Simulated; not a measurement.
The cost of calculations on AlBS

AlBS has 3 atoms, and is taken here as neutral and with spin multiplicity 3, which need not be its ground state. A run at the CCSD(T)/def2-QZVPP level (197 basis functions) needed 60 s, on 4 threads of an Arm Neoverse V1.

Neighbour distances: B–S 1.62 Å, Al–B 2.23 Å. Single points, computed with an electronic-structure code. Settings: unrestricted.

Method    Basis                       Energy (hartree)  Correlation energy (hartree)  Wall time  Hardware                                            Notes
BLYP      cc-pVDZ (50 functions)      −665.39069        –                             3.4 s      1 thread, AMD EPYC 7R13 (Zen 3)
PBE       cc-pVDZ (50 functions)      −665.05329        –                             3.5 s      1 thread, AMD EPYC 7R13 (Zen 3)
r²SCAN    cc-pVDZ (50 functions)      −665.32929        –                             3.9 s      1 thread, AMD EPYC 7R13 (Zen 3)
HF        cc-pVDZ (50 functions)      −664.08963        –                             1.6 s      1 thread, AMD EPYC 7R13 (Zen 3)
B3LYP     cc-pVDZ (50 functions)      −665.43276        –                             2.2 s      1 thread, AMD EPYC 7R13 (Zen 3)
PBE0      cc-pVDZ (50 functions)      −665.10964        –                             2.1 s      1 thread, AMD EPYC 7R13 (Zen 3)
ωB97M-V   cc-pVDZ (50 functions)      −665.34587        –                             6.0 s      1 thread, AMD EPYC 7R13 (Zen 3)
B2PLYP    cc-pVDZ (50 functions)      −665.11167        –                             2.8 s      1 thread, AMD EPYC 7R13 (Zen 3)                     11 frozen orbitals
RPA@PBE   cc-pVDZ (50 functions)      −664.47354        −0.41433                      6.0 s      1 thread, AMD EPYC 7R13 (Zen 3)                     11 frozen orbitals
CCSD(T)   cc-pVDZ (50 functions)      −664.35509        −0.26546                      6.5 s      1 thread, AMD EPYC 7R13 (Zen 3)                     11 frozen orbitals
CCSD(T)   def2-QZVPP (197 functions)  −664.47415        −0.35146                      60 s       4 threads, Arm Neoverse V1                          11 frozen orbitals
CCSDT(Q)  cc-pVDZ (50 functions)      −664.35780        −0.26817                      12 s       1 × NVIDIA H100 + 2 threads, AMD EPYC 7R13 (Zen 3)  11 frozen orbitals

No ratio to PBE/cc-pVDZ is drawn for the higher levels, because of different hardware or settings or searches for a lower state. CCSDT(Q)/cc-pVDZ lies 2.71 millihartree below CCSD(T)/cc-pVDZ.

The CCSD(T)/def2-QZVPP run was launched with:
    dft run in.yaml --threads 4 --pin off --events-out ev --progress --plain --max-ram 9574MiB

Each time is the wall time of a single run on a host shared with other jobs, which makes it rough. Other jobs may have used the GPU too. The program was a development build of December 2026, and later builds may differ in speed. Unless noted, its times include a search for a lower state from other starts. The results hold for the settings shown, and need not be converged.
